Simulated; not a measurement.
# C6H6OS: results and run times by method

C6H6OS (SMILES Cc1ccsc1C=O) has 14 atoms, and is taken here as neutral and with spin multiplicity 1. A run at the CCSD(T)/def2-SVP level (146 basis functions) took 41 s, on 2 threads of an Intel Xeon Platinum 8488C (Sapphire Rapids).

Neighbour distances: C–S 1.72 to 1.75 Å, C–O 1.22 Å, C–C 1.38 to 1.50 Å, C–H 1.09 to 1.12 Å. Single points, run with an electronic-structure code. Each one ran with 2 threads of an Intel Xeon Platinum 8488C (Sapphire Rapids).
- MP2 (def2-TZVPP, 343 functions; 12 frozen orbitals): 20 s; energy −704.56585 hartree, correlation energy −1.36581 hartree
- CCSD(T) (def2-SVP, 146 functions; 12 frozen orbitals): 41 s; energy −703.91758 hartree, correlation energy −1.20214 hartree

No cost ratio is given, since the runs differ in settings.

Another geometry was used too. Neighbour distances: C–S 1.71 to 1.74 Å, C–O 1.21 Å, C–C 1.36 to 1.49 Å, C–H 1.07 to 1.11 Å. Single point, computed with an electronic-structure code. Settings: def2-SVP (146 functions); no search from other starts. r²SCAN-D4 took 2.4 s on 2 threads of an Intel Xeon Platinum 8488C (Sapphire Rapids). Result: energy −705.10630 hartree, HOMO–LUMO gap 3.45 eV.

The CCSD(T)/def2-SVP run was launched with `dft run input.yaml --threads 2 --pin off --max-ram 5220MiB --events-out events.jsonl --progress --plain --runs-dir runs`.

Each time is the wall time of a single run on a shared host, where other jobs can slow it. The times of the program are those of a development build of December 2026. Unless noted, its times include a search for a lower state from other starts. The results hold for the settings shown, and need not be converged.
